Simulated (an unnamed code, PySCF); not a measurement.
# The cost of calculations on C7H7NS

C7H7NS (SMILES C=Nc1cccc(S)c1) has 16 atoms, and is taken here as neutral and with spin multiplicity 1. A TDDFT calculation at the PBE0/def2-SVPD level (243 basis functions) finished in PySCF, on 1 thread of an Arm Neoverse V2.

Neighbour distances include: C–S 1.77 Å, C–N 1.25 to 1.38 Å, C–C 1.38 to 1.40 Å, S–H 1.33 Å. Single points, computed with the unnamed code. Each one ran with 4 threads of an Arm Neoverse V1.
- r²SCAN-D4 (def2-SVP, 165 functions; no search from other starts): 2.9 s; energy −723.29668 hartree
- HF (STO-3G, 56 functions): 0.28 s; energy −712.75581 hartree

No cost ratio is given, since the runs differ in settings.

Neighbour distances include: C–S 1.77 Å, C–N 1.25 to 1.38 Å, C–C 1.38 to 1.40 Å, S–H 1.33 Å. TDDFT calculation with polarisability, computed with PySCF 2.14.0 (with in-house routines). Settings: def2-SVPD (243 functions); density fitting; PBE0 (6 singlets and 2 triplets) on 1 thread of an Arm Neoverse V2. Result: lowest singlet excitation 4.12 eV, HOMO–LUMO gap 5.07 eV.

The r²SCAN-D4/def2-SVP run was launched with `dft run input.yaml --threads 4 --pin off --max-ram 7830MiB --events-out events.jsonl --progress --plain --runs-dir runs`.

Times are wall-clock times, each measured once on a shared host, where other jobs can slow it. The times of the unnamed code are those of a development build of December 2026. Unless noted, its times include a search for a lower state from other starts. The results hold for the settings shown, and need not be converged.
